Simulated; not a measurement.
# C10H10O3Ru at 8 levels of theory: results, times and hardware

C10H10O3Ru has 24 atoms, and is taken here as neutral and with spin multiplicity 3, which need not be its ground state. A run at the RPA@PBE/def2-TZVP level (503 basis functions) finished in 7.0 s, on one NVIDIA H100 GPU and 2 threads of an AMD EPYC 7R13 (Zen 3), building on an earlier run. Every run below took under ten seconds.

Neighbour distances: Ru–C 1.83 to 2.54 Å, C–O 1.17 to 1.22 Å, C–C 1.42 to 1.51 Å, C–H 1.10 to 1.11 Å. Single points, computed with an electronic-structure code. Settings: def2-TZVP (503 functions); unrestricted; no search from other starts; core potential; started from an earlier run. Each one ran with one NVIDIA H100 GPU and 2 threads of an AMD EPYC 7R13 (Zen 3).

| Method | Energy (hartree) | Correlation energy (hartree) | Wall time | Notes |
| --- | --- | --- | --- | --- |
| PBE-D4 | −707.28348 | – | 3.5 s | density fitting |
| r²SCAN-D4 | −707.66603 | – | 4.6 s | density fitting |
| HF | −703.37478 | – | 3.1 s | density fitting |
| B3LYP-D4 | −707.99959 | – | 4.6 s | density fitting |
| PBE0-D4 | −707.22567 | – | 4.3 s | density fitting |
| B2PLYP | −707.31628 | – | 5.5 s | 13 frozen orbitals; density fitting |
| MP2 | −706.23902 | −2.86394 | 5.5 s | 13 frozen orbitals |
| RPA@PBE | −707.48196 | −4.30937 | 7.0 s | 13 frozen orbitals |

No ratio to PBE-D4 is drawn for the higher levels, because of different settings or a start from an earlier run.

The RPA@PBE run was launched with `dft run in.yaml --threads 2 --pin off --events-out ev --progress --plain --max-ram 22528MiB --backend cuda --devices 0, --max-vram 18GiB`.

Times are wall-clock times, each measured once on a host shared with other jobs, which makes it rough. Other jobs may have used the GPU too. The program was a development build of December 2026, and later builds may differ in speed. The results hold for the settings shown, and need not be converged.
